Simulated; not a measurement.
# How long does r²SCAN take for CH2BLiMg?

CH2BLiMg has 6 atoms, and is taken here as neutral and with spin multiplicity 1. A run at the r²SCAN-D4/def2-SVP level (65 basis functions) took 4.2 s, on 1 thread of an Intel Xeon at 2.5 GHz (Skylake/Cascade Lake).

Neighbour distances include: Mg–B 2.79 Å, Li–Mg 2.66 Å, B–C 1.41 Å, Li–B 2.06 Å. Single points, computed with an electronic-structure code. Hardware for each run: 1 thread of an Intel Xeon at 2.5 GHz (Skylake/Cascade Lake).
- r²SCAN-D4 (def2-SVP, 65 functions; no search from other starts): 4.2 s; energy −271.45409 hartree
- HF (STO-3G, 26 functions): 0.70 s; energy −267.27945 hartree

No ratio is drawn from the two times, since the runs differ in settings.

The r²SCAN-D4/def2-SVP run was launched with `dft run input.yaml --threads 1 --pin off --max-ram 2610MiB --events-out events.jsonl --progress --plain --runs-dir runs`.

Each time is the wall time of a single run on a host shared with other jobs, which makes it rough. The program was a development build of December 2026, and later builds may differ in speed. Unless noted, its times include a search for a lower state from other starts. Results belong to these settings; their convergence is not shown here.
